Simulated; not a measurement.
# Timings for CH7BrGe: PBE, CCSD(T) and more

CH7BrGe has 10 atoms, and is taken here as neutral and with spin multiplicity 1. A run at the CCSD(T)/def2-TZVPP level (225 basis functions) needed 22 s, on 8 threads of an Intel Xeon 6975P-C (Granite Rapids). Every run below took under a minute.

Neighbour distances: Ge–C 1.95 Å, Br–H 1.43 Å, Ge–H 1.54 to 1.55 Å, C–H 1.09 Å. No bond of normal length joins CH6Ge and HBr, which come within 1.94 Å. The geometry need not be a minimum. Single points, run with an electronic-structure code. Each run used 8 threads of an Intel Xeon 6975P-C (Granite Rapids).

| Method | Basis | Energy (hartree) | Correlation energy (hartree) | HOMO–LUMO gap (eV) | Wall time | Notes |
| --- | --- | --- | --- | --- | --- | --- |
| BLYP-D4 | def2-TZVPP (225 functions) | −4693.54040 | – | – | 0.65 s |  |
| PBE-D4 | def2-TZVPP (225 functions) | −4692.71690 | – | – | 0.60 s |  |
| B97M-V | def2-TZVPP (225 functions) | −4692.64032 | – | – | 2.0 s |  |
| r²SCAN-D4 | def2-TZVPP (225 functions) | −4693.43354 | – | – | 1.1 s |  |
| HF | STO-3G (48 functions) | −4637.89081 | – | – | 0.10 s |  |
| B3LYP-D4 | def2-TZVPP (225 functions) | −4693.58234 | – | – | 0.95 s |  |
| PBE0-D4 | def2-TZVPP (225 functions) | −4692.87473 | – | 8.39 | 1.0 s |  |
| ωB97M-V | def2-TZVPP (225 functions) | −4693.17869 | – | – | 2.2 s |  |
| B2PLYP | def2-TZVPP (225 functions) | −4692.68761 | – | – | 1.7 s | 19 frozen orbitals |
| MP2 | def2-QZVPP (445 functions) | −4691.17313 | −1.34161 | – | 7.0 s | 19 frozen orbitals |
| RPA@PBE | def2-TZVPP (225 functions) | −4690.90218 | −1.21762 | – | 1.4 s | 19 frozen orbitals |
| CCSD(T) | def2-TZVPP (225 functions) | −4690.54918 | −0.81169 | – | 22 s | 19 frozen orbitals |

At the same numerical settings on the same kind of machine, B2PLYP/def2-TZVPP took about 0.83 times as long as B97M-V/def2-TZVPP, RPA@PBE/def2-TZVPP about 0.68 times and CCSD(T)/def2-TZVPP about 10 times. A ratio under one can come from fewer iterations or a quieter host. No ratio to B97M-V/def2-TZVPP is drawn for B3LYP-D4/def2-TZVPP or MP2/def2-QZVPP, because of different settings or a very short run.

The CCSD(T)/def2-TZVPP run was launched with `dft run in.yaml --threads 8 --pin off --events-out ev --progress --plain --max-ram 19148MiB`.

Times are wall-clock times, each measured once on a shared host, where other jobs can slow it. The program was a development build of December 2026, and later builds may differ in speed. Unless noted, its times include a search for a lower state from other starts. The results hold for the settings shown, and need not be converged.
